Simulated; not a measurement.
What HF and r²SCAN cost for Si2NH3Cl

Si2NH3Cl (SMILES [SiH3][N+]#[Si]Cl) has 7 atoms, and is taken here with a charge of +1 and with spin multiplicity 1. A run at the r²SCAN-D4/def2-SVP level (83 basis functions) took 1.6 s, on 2 threads of an Arm Neoverse V2.

Neighbour distances: Si–Cl 1.90 Å, Si–N 1.58 to 1.84 Å, Si–H 1.46 Å. Single points, run with an electronic-structure code. Hardware for each run: 2 threads of an Arm Neoverse V2.

Method     Basis                    Energy (hartree)  HOMO–LUMO gap (eV)  Wall time  Notes
r²SCAN-D4  def2-SVP (83 functions)  −1094.94761       2.75                1.6 s      no search from other starts
HF         STO-3G (35 functions)    −1081.02370       –                   0.14 s

No cost ratio is given, since the runs differ in settings.

The r²SCAN-D4/def2-SVP run was launched with:
    dft run input.yaml --threads 2 --pin off --max-ram 4350MiB --events-out events.jsonl --progress --plain --runs-dir runs

Times are wall-clock times, each measured once on a host shared with other jobs, which makes it rough. The times of the program are those of a development build of December 2026. Unless noted, its times include a search for a lower state from other starts. Results belong to these settings; their convergence is not shown here.
